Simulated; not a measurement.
C3H9Sn at 2 levels of theory: results, times and hardware

C3H9Sn (SMILES C[CH+][CH2][SnH3]) has 13 atoms, and is taken here with a charge of +1 and with spin multiplicity 1. A run at the r²SCAN-D4/def2-SVP level (113 basis functions) finished in 3.6 s, on 2 threads of an Intel Xeon at 2.5 GHz (Skylake/Cascade Lake).

Neighbour distances: Sn–C 2.44 Å, C–C 1.37 to 1.46 Å, Sn–H 1.67 Å, C–H 1.08 to 1.09 Å. Single points, computed with an electronic-structure code. Each one ran with 2 threads of an Intel Xeon at 2.5 GHz (Skylake/Cascade Lake).

Method     Basis                     Energy (hartree)  Wall time  Notes
r²SCAN-D4  def2-SVP (113 functions)  −333.63099        3.6 s      no search from other starts; core potential
HF         STO-3G (51 functions)     −6080.56369       1.3 s

No cost ratio is given, since the runs differ in settings.

The r²SCAN-D4/def2-SVP run was launched with:
    dft run input.yaml --threads 2 --pin off --max-ram 4350MiB --events-out events.jsonl --progress --plain --runs-dir runs

Times are wall-clock times, each measured once on a host shared with other jobs, which makes it rough. The program was a development build of December 2026, and later builds may differ in speed. Unless noted, its times include a search for a lower state from other starts. Results belong to these settings; their convergence is not shown here.
